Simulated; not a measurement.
Timings for C5H6Cl2F2: HF and r²SCAN

C5H6Cl2F2 (SMILES CC=CC(F)C(F)(Cl)Cl) has 15 atoms, and is taken here as neutral and with spin multiplicity 1. A run at the r²SCAN-D4/def2-SVP level (164 basis functions) finished in 2.7 s, on 4 threads of an Arm Neoverse V1. Every run below took under ten seconds.

Neighbour distances: C–Cl 1.77 to 1.78 Å, C–F 1.35 to 1.37 Å, C–C 1.32 to 1.54 Å, C–H 1.08 to 1.10 Å. Single points, run with an electronic-structure code. Each run used 4 threads of an Arm Neoverse V1.

Method     Basis                     Energy (hartree)  Wall time  Notes
r²SCAN-D4  def2-SVP (164 functions)  −1313.35562       2.7 s      no search from other starts
HF         STO-3G (59 functions)     −1295.70953       0.34 s

No cost ratio is given, since the runs differ in settings.

The r²SCAN-D4/def2-SVP run was launched with:
    dft run input.yaml --threads 4 --pin off --max-ram 7830MiB --events-out events.jsonl --progress --plain --runs-dir runs

Times are wall-clock times, each measured once on a host shared with other jobs, which makes it rough. The program was a development build of December 2026, and later builds may differ in speed. Unless noted, its times include a search for a lower state from other starts. Results belong to these settings; their convergence is not shown here.
